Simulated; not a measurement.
CdCl2: results and run times by method

CdCl2 has 3 atoms, and is taken here with a charge of −1 and with spin multiplicity 2. A run at the CCSD(T)/def2-TZVPD level (132 basis functions) needed 27 s, on 4 threads of an Arm Neoverse V1, building on an earlier run. Every run below took under a minute.

No bond of normal length joins Cd, Cl and Cl, which come within 2.65 Å. Single points, computed with an electronic-structure code. Settings: def2-TZVPD (132 functions); unrestricted; no search from other starts; core potential; started from an earlier run. Hardware for each run: 4 threads of an Arm Neoverse V1.

Method      Energy (hartree)  Correlation energy (hartree)  Wall time  Notes
PBE-D4      −1087.92229       –                             2.1 s      also forces
r²SCAN-D4   −1088.28082       –                             4.5 s
PBE0-D4     −1087.97385       –                             2.5 s
r²SCAN0-D4  −1088.23169       –                             6.0 s
PBE-QIDH    −1087.67010       –                             4.0 s      10 frozen orbitals
CCSD(T)     −1086.87940       −0.92677                      27 s       10 frozen orbitals

No ratio to PBE-D4 is drawn for the higher levels, since the runs differ in settings.

The CCSD(T) run was launched with:
    dft run in.yaml --threads 4 --pin off --events-out ev --progress --plain --max-ram 3916MiB

Each time is the wall time of a single run on a shared host, where other jobs can slow it. The times of the program are those of a development build of December 2026. Results belong to these settings; their convergence is not shown here.
